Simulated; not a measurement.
# Sr6S5: results and run times by method

Sr6S5 has 11 atoms, and is taken here as neutral and with spin multiplicity 1. A run at the PBE0-D4/def2-TZVP level (383 basis functions) took 71 s, on 4 threads of an Intel Xeon at 2.5 GHz. Every run below took under five minutes.

Neighbour distances: Sr–Sr 3.59 to 4.23 Å, Sr–S 2.75 to 3.12 Å. Single points, computed with an electronic-structure code. Settings: def2-TZVP (383 functions); no search from other starts; core potential. Each one ran with 4 threads of an Intel Xeon at 2.5 GHz.

| Method | Energy (hartree) | HOMO–LUMO gap (eV) | Wall time | Notes |
| --- | --- | --- | --- | --- |
| PBE-D4 | −2175.15515 | 0.19 | 27 s | started from an earlier run |
| r²SCAN-D4 | −2175.95322 | 0.16 | 71 s | started from an earlier run |
| PBE0-D4 | −2175.26969 | 0.59 | 71 s |  |

No ratio to PBE-D4 is drawn for r²SCAN-D4 or PBE0-D4, because of different settings or a start from an earlier run.

The PBE0-D4 run was launched with `dft run in.yaml --threads 4 --pin off --events-out ev --progress --plain --max-ram 6963MiB`.

Each time is the wall time of a single run on a shared host, where other jobs can slow it. The times of the program are those of a development build of December 2026. Results belong to these settings; their convergence is not shown here.
